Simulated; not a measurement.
# Hg2O at 6 levels of theory: results, times and hardware

Hg2O has 3 atoms, and is taken here as neutral and with spin multiplicity 1. A run at the CCSD(T)/def2-TZVPP level (149 basis functions) needed 26 s, on 4 threads of an Arm Neoverse V2, building on an earlier run. Every run below took under a minute.

Neighbour distances: Hg–Hg 2.74 Å, Hg–O 1.89 Å. Single points, run with an electronic-structure code. Settings: no search from other starts; core potential; started from an earlier run. Each run used 4 threads of an Arm Neoverse V2.

| Method | Basis | Energy (hartree) | Correlation energy (hartree) | HOMO–LUMO gap (eV) | Dipole (D) | Wall time | Notes |
| --- | --- | --- | --- | --- | --- | --- | --- |
| PBE-D4 | def2-TZVP (117 functions) | −382.16949 | – | 0.67 | 7.64 | 0.95 s | also forces |
| r²SCAN-D4 | def2-TZVP (117 functions) | −382.25951 | – | 1.02 | – | 1.7 s |  |
| BHLYP-D4 | def2-TZVP (117 functions) | −381.84578 | – | 5.10 | – | 1.1 s |  |
| HSE06-D4 | def2-TZVP (117 functions) | −382.06252 | – | 2.04 | – | 1.0 s |  |
| PBE0-D4 | def2-TZVP (117 functions) | −382.06595 | – | 2.78 | – | 1.2 s |  |
| CCSD(T) | def2-TZVPP (149 functions) | −381.35656 | −1.53730 | – | – | 26 s | 1 frozen orbital |

No ratio to PBE-D4/def2-TZVP is drawn for the higher levels, since the runs differ in settings.

The CCSD(T)/def2-TZVPP run was launched with `dft run in.yaml --threads 4 --pin off --events-out ev --progress --plain --max-ram 3916MiB`.

Times are wall-clock times, each measured once on a shared host, where other jobs can slow it. The program was a development build of December 2026, and later builds may differ in speed. Results belong to these settings; their convergence is not shown here.
